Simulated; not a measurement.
What PBE and CCSD(T) cost for CH4ClO

CH4ClO has 7 atoms, and is taken here with a charge of −1 and with spin multiplicity 1. A run at the CCSD(T)/def2-TZVPPD level (196 basis functions) needed 55 s, on 2 threads of an Arm Neoverse V2. Every run below took under a minute.

Neighbour distances: C–O 1.39 Å, O–H 0.99 Å, C–H 1.10 Å. No bond of normal length joins Cl and CH4O, which come within 2.06 Å. Single points, run with an electronic-structure code. Each one ran with 2 threads of an Arm Neoverse V2.

Method     Basis                        Energy (hartree)  Correlation energy (hartree)  HOMO–LUMO gap (eV)  Wall time  Notes
BLYP-D4    def2-TZVPPD (196 functions)  −576.05084        –                             –                   2.2 s
PBE-D4     def2-TZVPPD (196 functions)  −575.75828        –                             –                   1.8 s
B97M-V     def2-TZVPPD (196 functions)  −575.93564        –                             –                   8.0 s
r²SCAN-D4  def2-TZVPPD (196 functions)  −575.98582        –                             –                   3.9 s
HF         STO-3G (23 functions)        −568.06092        –                             –                   0.10 s
B3LYP-D4   def2-TZVPPD (196 functions)  −576.11239        –                             –                   2.7 s
PBE0-D4    def2-TZVPPD (196 functions)  −575.79967        –                             5.60                2.5 s
ωB97M-V    def2-TZVPPD (196 functions)  −576.00515        –                             –                   8.5 s
PBE-QIDH   def2-TZVPPD (196 functions)  −575.69953        –                             –                   4.5 s      7 frozen orbitals
MP2        def2-QZVPPD (340 functions)  −575.38771        −0.69249                      –                   14 s       7 frozen orbitals
RPA@PBE    def2-TZVPPD (196 functions)  −575.68441        −1.04062                      –                   4.5 s      7 frozen orbitals
CCSD(T)    def2-TZVPPD (196 functions)  −575.37844        −0.70023                      –                   55 s       7 frozen orbitals

On like hardware and at like settings, PBE-QIDH/def2-TZVPPD took about 2.6 times as long as PBE-D4/def2-TZVPPD, RPA@PBE/def2-TZVPPD about 2.6 times and CCSD(T)/def2-TZVPPD about 31 times. No ratio to PBE-D4/def2-TZVPPD is drawn for MP2/def2-QZVPPD, since the runs differ in settings.

The CCSD(T)/def2-TZVPPD run was launched with:
    dft run in.yaml --threads 2 --pin off --events-out ev --progress --plain --max-ram 4352MiB

Times are wall-clock times, each measured once on a shared host, where other jobs can slow it. The program was a development build of December 2026, and later builds may differ in speed. Unless noted, its times include a search for a lower state from other starts. The results hold for the settings shown, and need not be converged.
